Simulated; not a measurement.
# Cd6S5 at 3 levels of theory: results, times and hardware

Cd6S5 has 11 atoms, and is taken here with a charge of −1 and with spin multiplicity 2. A run at the PBE0-D4/def2-SVP level (276 basis functions) took 44 s, on 4 threads of an Arm Neoverse V1.

Neighbour distances: Cd–Cd 2.92 to 3.52 Å, Cd–S 2.37 to 3.08 Å, S–S 2.13 to 2.14 Å. Single points, run with an electronic-structure code. Settings: def2-SVP (276 functions); unrestricted; no search from other starts; core potential. Each one ran with 4 threads of an Arm Neoverse V1.

| Method | Energy (hartree) | Wall time | Notes |
| --- | --- | --- | --- |
| PBE-D4 | −2996.25011 | 18 s | started from an earlier run |
| BHLYP-D4 | −2996.50871 | 51 s | started from an earlier run |
| PBE0-D4 | −2996.33307 | 44 s |  |

No ratio to PBE-D4 is drawn for BHLYP-D4 or PBE0-D4, because of different settings or a start from an earlier run.

The PBE0-D4 run was launched with `dft run in.yaml --threads 4 --pin off --events-out ev --progress --plain --max-ram 6963MiB`.

Times are wall-clock times, each measured once on a shared host, where other jobs can slow it. The times of the program are those of a development build of December 2026. Results belong to these settings; their convergence is not shown here.
